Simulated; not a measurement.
# What r²SCAN and CCSD(T) cost for C3H3F2Li

C3H3F2Li has 9 atoms, and is taken here as neutral and with spin multiplicity 1. A run at the CCSD(T)/def2-SVP level (94 basis functions) took 9.6 s, on 2 threads of an Arm Neoverse V1. Every run below took under ten seconds.

Neighbour distances include: C–F 1.48 Å, C–C 1.23 to 1.45 Å, Li–F 1.59 to 1.93 Å, Li–C 2.55 Å. Single points, run with an electronic-structure code. Hardware for each run: 2 threads of an Arm Neoverse V1.

| Method | Basis | Energy (hartree) | Correlation energy (hartree) | Wall time | Notes |
| --- | --- | --- | --- | --- | --- |
| MP2 | def2-TZVPP (216 functions) | −322.82418 | −1.03238 | 4.2 s | 5 frozen orbitals |
| CCSD(T) | def2-SVP (94 functions) | −322.23871 | −0.83324 | 9.6 s | 5 frozen orbitals |

No ratio is drawn from the two times, since the runs differ in settings.

Another geometry was used too. Neighbour distances include: C–F 1.39 Å, C–C 1.20 to 1.44 Å, Li–F 1.54 to 1.88 Å, Li–C 2.34 Å. Single point, computed with an electronic-structure code. Settings: def2-SVP (94 functions); no search from other starts. r²SCAN-D4 took 1.8 s on 2 threads of an Arm Neoverse V1. Result: energy −322.89680 hartree.

The CCSD(T)/def2-SVP run was launched with `dft run input.yaml --threads 2 --pin off --max-ram 4350MiB --events-out events.jsonl --progress --plain --runs-dir runs`.

Each time is the wall time of a single run on a host shared with other jobs, which makes it rough. The program was a development build of December 2026, and later builds may differ in speed. Unless noted, its times include a search for a lower state from other starts. Results belong to these settings; their convergence is not shown here.
